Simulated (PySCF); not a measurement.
# The cost of calculations on CH5F3GeSi

CH5F3GeSi (SMILES F[C](F)(F)[GeH2][SiH3]) has 11 atoms, and is taken here as neutral and with spin multiplicity 1. An NMR calculation at the B3LYP/pcSseg-1 level (158 basis functions) finished in 21 s in PySCF, on 1 thread of an Arm Neoverse V1.

Neighbour distances include: Ge–Si 2.38 Å, Ge–C 2.00 Å, C–F 1.34 Å, Ge–H 1.54 Å. NMR calculations, computed with PySCF 2.14.0 (with in-house routines). Settings: pcSseg-1 (158 functions); density fitting. Each one ran with 1 thread of an Arm Neoverse V1.
- KT3: 23 s; mean C shielding 47.8 ppm, mean H shielding 27.54 ppm, HOMO–LUMO gap 6.67 eV
- PBE: 25 s; mean C shielding 37.3 ppm, mean H shielding 27.21 ppm, HOMO–LUMO gap 6.55 eV
- B3LYP: 21 s; mean C shielding 39.1 ppm, mean H shielding 27.50 ppm, HOMO–LUMO gap 8.20 eV
- PBE0: 23 s; mean C shielding 47.2 ppm, mean H shielding 27.32 ppm, HOMO–LUMO gap 8.60 eV
- mPW1PW91: 21 s; mean C shielding 46.3 ppm, mean H shielding 27.38 ppm, HOMO–LUMO gap 8.64 eV

With matching settings and hardware, PBE0 took about as long as PBE.

Times are wall-clock times, each measured once on a shared host, where other jobs can slow it. Results belong to these settings; their convergence is not shown here.
